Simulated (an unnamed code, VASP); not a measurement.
# Timings for Al3BAs4: PBE, HSE06 and more

The system is a crystal of composition Al3BAs4. A run at the HSE06 level (8 atoms, 4×4×4 k mesh) finished in 2.8 min in the unnamed code, on 4 threads of an Arm Neoverse V2.

Cell: 8 atoms, space group R3m, edges of 12.959 Å, angles of 17.2°, 20.68 Å³ per atom. Single points with forces, stress and bands on a path, run with the unnamed code. Settings: no spin polarisation. Each run used 4 threads of an Arm Neoverse V2.

| Method | Basis | k mesh | Gap (eV) | Pressure (GPa) | Largest force (eV/Å) | Wall time | Notes |
| --- | --- | --- | --- | --- | --- | --- | --- |
| PBE | PAW, 420 eV | 8×8×8 | 0.42 | 1.9 | 0.134 | 16 s |  |
| r²SCAN | PAW, 500 eV | 8×8×8 | 0.66 | 0.0 | 0.003 | 31 s | also fields on a grid |
| HSE06 | PAW, 420 eV | 4×4×4 | 1.14 | 0.0 | 0.138 | 2.8 min | also fields on a grid |
| PBE0 | PAW, 420 eV | 4×4×4 | 1.81 | −0.1 | 0.137 | 2.9 min |  |

No ratio to PBE is drawn for r²SCAN, HSE06 or PBE0, since the runs differ in settings.

The cell is the same as above. Single points with forces and stress, run with VASP 6.6.1. Settings: no spin polarisation.

| Method | Basis | k mesh | Gap (eV) | Pressure (GPa) | Largest force (eV/Å) | Hardware | Notes |
| --- | --- | --- | --- | --- | --- | --- | --- |
| PBE | PAW (Al, As, B), 500 eV | 8×8×8 | 0.42 | 2.1 | 0.133 | 1 MPI rank, Intel Xeon |  |
| HSE06 | PAW (Al, As, B), 520 eV | 4×4×4 | 1.13 | −0.2 | 0.123 | 1 × NVIDIA H100 + 1 MPI rank, AMD EPYC 7R13 (Zen 3) | PRECFOCK = Fast |

Starting cell: 8 atoms, space group R3m, edges of 13.069 Å, angles of 17.1°, 21.17 Å³ per atom. Relaxation of cell and atoms, run with the unnamed code. Further output: fields on a grid. Settings: plane waves to 500 eV with PAW; an 8×8×8 k mesh; no spin polarisation. r²SCAN took 1.8 min on 4 threads of an Arm Neoverse V2. Result: relaxed volume 20.68 Å³/atom, gap 0.66 eV.

The HSE06 (unnamed code) run was launched with `dft run input.yaml --threads 4 --pin off --max-ram 6451MiB --backend cpu --events-out ev --progress --plain --runs-dir out`.

Each time is the wall time of a single run on a host shared with other jobs, which makes it rough. The times of the unnamed code are those of a development build of December 2026. Gaps are read on the k mesh, which can miss the band edges. Results belong to these settings; their convergence is not shown here.
